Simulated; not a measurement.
# The cost of calculations on Ta2B2O

The system is a crystal of composition Ta2B2O. A run at the r²SCAN level (5 atoms, 12×12×4 k mesh) needed 8.4 s, on 1 thread of an AMD EPYC 9R45 (Zen 5). Every run below took under five minutes.

Cell: 5 atoms, space group P3m1, edges of 3.193, 3.193 and 7.424 Å, angles of 90°, 90° and 120°, 13.11 Å³ per atom. Single points with forces and stress, computed with an electronic-structure code. Settings: a 12×12×4 k mesh; no spin polarisation. Hardware for each run: 1 thread of an AMD EPYC 9R45 (Zen 5).
- PBE (plane waves to 420 eV with PAW; also bands on a path, DOS, Bader charges and populations): 71 s; no gap, pressure 0.0 GPa, largest force 0.004 eV/Å
- r²SCAN (plane waves to 500 eV with PAW): 8.4 s; no gap, pressure −3.2 GPa, largest force 0.230 eV/Å

No cost ratio is given, since the runs differ in settings.

The r²SCAN run was launched with `dft run input.yaml --threads 1 --pin off --max-ram 2560MiB --backend cpu --events-out ev --progress --plain --runs-dir out`.

Each time is the wall time of a single run on a host shared with other jobs, which makes it rough. The program was a development build of December 2026, and later builds may differ in speed. The results hold for the settings shown, and need not be converged.
